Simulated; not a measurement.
# How long does r²SCAN take for CH7AlSi2?

CH7AlSi2 (SMILES [AlH3-][Si+]=C[SiH3]) has 11 atoms, and is taken here as neutral and with spin multiplicity 1. A run at the r²SCAN-D4/def2-SVP level (103 basis functions) needed 1.1 s, on 2 threads of an Intel Xeon 6975P-C (Granite Rapids). Every run below took under ten seconds.

Neighbour distances include: Al–Si 2.52 Å, Si–C 1.76 to 1.89 Å, Si–H 1.47 Å, Al–H 1.59 Å. Single points, computed with an electronic-structure code. Hardware for each run: 2 threads of an Intel Xeon 6975P-C (Granite Rapids).

| Method | Basis | Energy (hartree) | HOMO–LUMO gap (eV) | Wall time | Notes |
| --- | --- | --- | --- | --- | --- |
| r²SCAN-D4 | def2-SVP (103 functions) | −863.21730 | 2.25 | 1.1 s | no search from other starts |
| HF | STO-3G (39 functions) | −851.55130 | – | 0.14 s |  |

No cost ratio is given, since the runs differ in settings.

The r²SCAN-D4/def2-SVP run was launched with `dft run input.yaml --threads 2 --pin off --max-ram 4350MiB --events-out events.jsonl --progress --plain --runs-dir runs`.

Times are wall-clock times, each measured once on a host shared with other jobs, which makes it rough. The program was a development build of December 2026, and later builds may differ in speed. Unless noted, its times include a search for a lower state from other starts. Results belong to these settings; their convergence is not shown here.
